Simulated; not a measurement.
# BSiH6Cl: results and run times by method

BSiH6Cl has 9 atoms, and is taken here as neutral and with spin multiplicity 1. A geometry optimisation at the B3LYP-D4/def2-SVP level (80 basis functions) needed 26 s, on 1 thread of an Arm Neoverse V2. Every run below took under a minute.

Neighbour distances at the start: B–Si 1.97 Å, Cl–H 1.34 Å, Si–H 1.49 to 1.51 Å, B–H 1.20 to 1.21 Å. No bond of normal length joins BSiH5 and HCl, which come within 1.94 Å. Geometry optimisation, run with an electronic-structure code. Settings: def2-SVP (80 functions). B3LYP-D4 took 26 s on 1 thread of an Arm Neoverse V2. Result: energy −777.89848 hartree, dipole 2.27 D.

Neighbour distances at the start: B–Si 1.97 Å, Cl–H 1.34 Å, Si–H 1.51 to 1.54 Å, B–H 1.22 Å. No bond of normal length joins BSiH5 and HCl, which come within 1.88 Å. Geometry optimisation, computed with an electronic-structure code. Settings: def2-SVP (80 functions). LDA took 12 s on 1 thread of an Intel Xeon Platinum 8488C (Sapphire Rapids). Result: energy −774.84135 hartree, dipole 1.77 D.

The B3LYP-D4 run was launched with `dft run input.yaml --threads 1 --pin off --max-ram 2048MiB --backend cpu --events-out ev --progress --plain --runs-dir out`.

Each time is the wall time of a single run on a shared host, where other jobs can slow it. The times of the program are those of a development build of December 2026. Unless noted, its times include a search for a lower state from other starts. Results belong to these settings; their convergence is not shown here.
